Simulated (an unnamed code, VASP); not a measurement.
# How long does r²SCAN take for Hg2SbP3?

The system is a crystal of composition Hg2SbP3. A relaxation of cell and atoms at the r²SCAN+rVV10 level (6 atoms, 12×12×4 k mesh) needed 1.8 min in the unnamed code, on 2 threads of an Arm Neoverse V2.

Starting cell: 6 atoms, space group P-3m1, edges of 3.822, 3.822 and 9.505 Å, angles of 90°, 90° and 120°, 20.04 Å³ per atom. Relaxation of cell and atoms, computed with the unnamed code. Settings: plane waves to 500 eV with PAW; a 12×12×4 k mesh; no spin polarisation. r²SCAN+rVV10 took 1.8 min on 2 threads of an Arm Neoverse V2. Result: relaxed volume 20.38 Å³/atom, no gap.

The cell is the same as at the start above. Single point with forces and stress, run with VASP 6.6.1. Settings: plane waves to 500 eV with PAW (Hg, P, Sb); a 6×6×2 k mesh; no spin polarisation; PBEsol. Result: no gap, pressure 0.4 GPa, largest force 0.036 eV/Å.

The r²SCAN+rVV10 run was launched with `dft run input.yaml --threads 2 --pin off --max-ram 2211MiB --backend cpu --events-out ev --progress --plain --runs-dir out`.

Each time is the wall time of a single run on a host shared with other jobs, which makes it rough. The times of the unnamed code are those of a development build of December 2026. The results hold for the settings shown, and need not be converged.
